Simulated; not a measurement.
BSiH4OF at 6 levels of theory: results, times and hardware

BSiH4OF has 8 atoms, and is taken here as neutral and with spin multiplicity 1. A run at the CCSD(T)/def2-TZVPP level (191 basis functions) finished in 62 s, on 2 threads of an Arm Neoverse V1. Every run below took under five minutes.

Neighbour distances include: Si–F 1.62 Å, B–Si 2.03 Å, B–O 1.35 Å, Si–H 1.49 Å. Single points, computed with an electronic-structure code. Settings: def2-TZVPP (191 functions). Each run used 2 threads of an Arm Neoverse V1.

Method     Energy (hartree)  Correlation energy (hartree)  HOMO–LUMO gap (eV)  Wall time  Notes
PBE-D4     −491.63131        –                             –                   2.1 s
r²SCAN-D4  −491.87823        –                             –                   4.2 s
B3LYP-D4   −492.04054        –                             –                   2.9 s
PBE0-D4    −491.66717        –                             6.67                2.9 s
ωB97M-V    −491.91480        –                             –                   9.0 s
CCSD(T)    −491.20917        −0.76524                      –                   62 s       8 frozen orbitals

On like hardware and at like settings, r²SCAN-D4 took about 2.0 times as long as PBE-D4, ωB97M-V about 4.4 times and CCSD(T) about 30 times.

The CCSD(T) run was launched with:
    dft run in.yaml --threads 2 --pin off --events-out ev --progress --plain --max-ram 4352MiB

Times are wall-clock times, each measured once on a shared host, where other jobs can slow it. The program was a development build of December 2026, and later builds may differ in speed. Unless noted, its times include a search for a lower state from other starts. Results belong to these settings; their convergence is not shown here.
